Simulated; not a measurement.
# What PBE and MP2 cost for As5

As5 has 5 atoms, and is taken here with a charge of −1 and with spin multiplicity 5, which need not be its ground state. A run at the MP2/def2-TZVPD level (270 basis functions) took 42 s, on 4 threads of an Arm Neoverse V2, building on an earlier run. Every run below took under a minute.

Neighbour distances: As–As 2.37 to 2.52 Å. Single points, computed with an electronic-structure code. Settings: unrestricted; no search from other starts. Each one ran with 4 threads of an Arm Neoverse V2.

| Method | Basis | Energy (hartree) | Correlation energy (hartree) | Wall time | Notes |
| --- | --- | --- | --- | --- | --- |
| PBE-D4 | def2-TZVPD (270 functions) | −11177.82980 | – | 13 s | started from an earlier run |
| revPBE-D4 | def2-TZVPD (270 functions) | −11178.62262 | – | 13 s | started from an earlier run |
| B97M-V | def2-TZVPD (270 functions) | −11177.39028 | – | 48 s | started from an earlier run |
| r²SCAN-D4 | def2-TZVPD (270 functions) | −11179.44002 | – | 30 s | started from an earlier run |
| HF | STO-3G (90 functions) | −11046.36115 | – | 2.7 s |  |
| PBE0-D4 | def2-TZVPD (270 functions) | −11178.13435 | – | 28 s | started from an earlier run |
| MP2 | def2-TZVPD (270 functions) | −11172.34792 | −1.26317 | 42 s | 45 frozen orbitals; started from an earlier run |

No ratio to PBE-D4/def2-TZVPD is drawn for the higher levels, because of a start from an earlier run. The highest filled level lies above zero in at least one run, where the extra charge is then held only by the finite basis.

The MP2/def2-TZVPD run was launched with `dft run in.yaml --threads 4 --pin off --events-out ev --progress --plain --max-ram 4787MiB`.

Each time is the wall time of a single run on a shared host, where other jobs can slow it. The program was a development build of December 2026, and later builds may differ in speed. Results belong to these settings; their convergence is not shown here.
